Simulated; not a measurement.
# The cost of calculations on BGeSiH2O

BGeSiH2O (SMILES O1[B-]2=[GeH][SiH]12) has 6 atoms, and is taken here with a charge of −1 and with spin multiplicity 1. A run at the CCSD(T)/def2-SVPD level (121 basis functions) needed 6.9 s, on 2 threads of an Intel Xeon 6975P-C (Granite Rapids).

Neighbour distances include: Ge–Si 2.67 Å, B–Ge 2.00 Å, Si–O 2.05 Å, B–Si 2.19 Å. Single points, run with an electronic-structure code. Each one ran with 2 threads of an Intel Xeon 6975P-C (Granite Rapids).
- MP2 (def2-TZVPPD, 213 functions; 16 frozen orbitals): 4.5 s; energy −2465.78224 hartree, correlation energy −0.71009 hartree
- CCSD(T) (def2-SVPD, 121 functions; 16 frozen orbitals): 6.9 s; energy −2465.25696 hartree, correlation energy −0.66349 hartree

No cost ratio is given, since the runs differ in settings.

The CCSD(T)/def2-SVPD run was launched with `dft run input.yaml --threads 2 --pin off --max-ram 4350MiB --events-out events.jsonl --progress --plain --runs-dir runs`.

Times are wall-clock times, each measured once on a host shared with other jobs, which makes it rough. The times of the program are those of a development build of December 2026. Unless noted, its times include a search for a lower state from other starts. The results hold for the settings shown, and need not be converged.
